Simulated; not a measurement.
# C2H6BBrO: results and run times by method

C2H6BBrO has 11 atoms, and is taken here with a charge of +1 and with spin multiplicity 2. A run at the PBE0-D3(BJ)-ATM/aug-cc-pVTZ level (381 basis functions) finished in 47 s, on 4 threads of an Arm Neoverse V2. Every run below took under a minute.

Neighbour distances include: B–Br 1.94 Å, B–O 1.35 Å, C–C 1.53 Å, B–C 1.57 Å. Single point, run with an electronic-structure code. Settings: aug-cc-pVTZ (381 functions); restricted open-shell. PBE0-D3(BJ)-ATM took 47 s on 4 threads of an Arm Neoverse V2. Result: energy −2753.38498 hartree.

Another geometry was used too. Neighbour distances include: B–Br 2.17 Å, B–O 1.51 Å, C–C 1.71 Å, B–C 1.76 Å. The geometry need not be a minimum. Single point with forces, run with an electronic-structure code. Settings: def2-SVP (118 functions); unrestricted. r²SCAN-D4 took 11 s on 4 threads of an Arm Neoverse V2. Result: energy −2753.12710 hartree.

The PBE0-D3(BJ)-ATM/aug-cc-pVTZ run was launched with `dft run in.yaml --threads 4 --pin off --events-out ev --progress --plain --max-ram 10444MiB`.

Each time is the wall time of a single run on a shared host, where other jobs can slow it. The program was a development build of December 2026, and later builds may differ in speed. Unless noted, its times include a search for a lower state from other starts. The results hold for the settings shown, and need not be converged.
